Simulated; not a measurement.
# K6H5 at 7 levels of theory: results, times and hardware

K6H5 has 11 atoms, and is taken here with a charge of +1 and with spin multiplicity 1. A run at the CCSD(T)/def2-SVP level (169 basis functions) took 81 s, on 4 threads of an Arm Neoverse V1, building on an earlier run. Every run below took under five minutes.

Neighbour distances: K–K 3.80 to 4.84 Å, K–H 2.50 to 2.88 Å. Single points, run with an electronic-structure code. Settings: no search from other starts; started from an earlier run. Hardware for each run: 4 threads of an Arm Neoverse V1.

| Method | Basis | Energy (hartree) | Correlation energy (hartree) | HOMO–LUMO gap (eV) | Wall time | Notes |
| --- | --- | --- | --- | --- | --- | --- |
| LDA | def2-TZVP (228 functions) | −3591.93979 | – | 2.54 | 3.2 s |  |
| revPBE-D4 | def2-TZVP (228 functions) | −3601.83176 | – | 2.42 | 6.5 s |  |
| B97M-V | def2-TZVP (228 functions) | −3601.55871 | – | 2.86 | 33 s |  |
| r²SCAN-D4 | def2-TZVP (228 functions) | −3602.20561 | – | 3.15 | 14 s |  |
| PBE0-D4 | def2-TZVP (228 functions) | −3601.39994 | – | 4.01 | 13 s |  |
| MP2 | def2-TZVP (228 functions) | −3598.77705 | −1.05869 | – | 8.5 s | 30 frozen orbitals |
| CCSD(T) | def2-SVP (169 functions) | −3597.71336 | −0.45348 | – | 81 s | 30 frozen orbitals |

No ratio to LDA/def2-TZVP is drawn for the higher levels, because of different settings or a start from an earlier run.

The CCSD(T)/def2-SVP run was launched with `dft run in.yaml --threads 4 --pin off --events-out ev --progress --plain --max-ram 4787MiB`.

Times are wall-clock times, each measured once on a host shared with other jobs, which makes it rough. The times of the program are those of a development build of December 2026. The results hold for the settings shown, and need not be converged.
